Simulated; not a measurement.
# What PBE0 and PBE-QIDH cost for C2H8O2Ti

C2H8O2Ti has 13 atoms, and is taken here with a charge of −1 and with spin multiplicity 2. A run at the PBE-QIDH/def2-TZVPP level (300 basis functions) needed 83 s, on 4 threads of an Intel Xeon Platinum 8259CL (Cascade Lake). Every run below took under five minutes.

Neighbour distances: Ti–O 1.76 Å, Ti–C 2.07 Å, O–H 0.96 Å, C–H 1.10 Å. Single point, run with an electronic-structure code. Settings: def2-SVPD (184 functions); unrestricted; no search from other starts. PBE0 took 11 s on 2 threads of an Arm Neoverse V1. Result: energy −1080.30444 hartree.

Another geometry was used too. Neighbour distances: Ti–O 1.78 Å, Ti–C 2.07 Å, O–H 0.95 Å, C–H 1.09 Å. Single point with forces, computed with an electronic-structure code. Settings: def2-TZVPP (300 functions); unrestricted. PBE-QIDH (9 frozen orbitals) took 83 s on 4 threads of an Intel Xeon Platinum 8259CL (Cascade Lake). Result: energy −1080.52608 hartree.

The PBE-QIDH/def2-TZVPP run was launched with `dft run in.yaml --threads 4 --pin off --events-out ev --progress --plain --max-ram 11315MiB`.

Each time is the wall time of a single run on a shared host, where other jobs can slow it. The program was a development build of December 2026, and later builds may differ in speed. Unless noted, its times include a search for a lower state from other starts. The results hold for the settings shown, and need not be converged.
